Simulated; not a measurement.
# The cost of calculations on PtNiF6

The system is a crystal of composition PtNiF6. A run at the r²SCAN level (8 atoms, 6×6×6 k mesh) needed 3.3 min, on 1 thread of an Arm Neoverse V1.

Cell: 8 atoms, space group P312, edges of 5.358, 5.358 and 5.261 Å, angles of 90°, 90° and 120°, 16.35 Å³ per atom. Single points with forces, stress and populations, run with an electronic-structure code. Settings: a 6×6×6 k mesh; spin-polarised. Each one ran with 1 thread of an Arm Neoverse V1.

| Method | Basis | Gap (eV) | Pressure (GPa) | Largest force (eV/Å) | Net moment (μB) | Wall time | Notes |
| --- | --- | --- | --- | --- | --- | --- | --- |
| PBE | PAW, 420 eV | 1.55 | 0.0 | 0.001 | 2.00 | 7.6 min | also bands on a path, DOS, Bader charges and fields on a grid |
| r²SCAN | PAW, 500 eV | 2.55 | −3.7 | 0.404 | 2.00 | 3.3 min |  |

No ratio is drawn from the two times, since the runs differ in settings.

The r²SCAN run was launched with `dft run input.yaml --threads 1 --pin off --max-ram 2560MiB --backend cpu --events-out ev --progress --plain --runs-dir out`.

Times are wall-clock times, each measured once on a shared host, where other jobs can slow it. The program was a development build of December 2026, and later builds may differ in speed. With spin, its times can include a search for a lower state. Gaps are read on the k mesh, which can miss the band edges. Some runs may not have reached the lowest state. The results hold for the settings shown, and need not be converged.
